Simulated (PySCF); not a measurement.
# C6H7N2: results and run times by method

C6H7N2 (SMILES CC(=C=[N-])CCC#N) has 15 atoms, and is taken here with a charge of −1 and with spin multiplicity 1. An NMR calculation at the PBE0/pcSseg-1 level (171 basis functions) took 14 s in PySCF, on 1 thread of an Arm Neoverse V2. Every run below took under a minute.

Neighbour distances: C–N 1.16 to 1.19 Å, C–C 1.38 to 1.57 Å, C–H 1.10 to 1.11 Å. NMR calculation, computed with PySCF 2.14.0 (with in-house routines). Settings: pcSseg-1 (171 functions); density fitting. PBE0 took 14 s on 1 thread of an Arm Neoverse V2. Result: mean C shielding 121.2 ppm, mean H shielding 29.25 ppm, HOMO–LUMO gap 3.88 eV.

The geometry is the same as above. Single point with fields on a grid, computed with PySCF 2.14.0 (with in-house routines). Settings: ma-def2-SVP (179 functions); density fitting. ωB97X-D3(BJ) took 13 s on 1 thread of an Arm Neoverse V2. Result: energy −342.24675 hartree, HOMO–LUMO gap 6.25 eV.

Times are wall-clock times, each measured once on a shared host, where other jobs can slow it. Results belong to these settings; their convergence is not shown here.
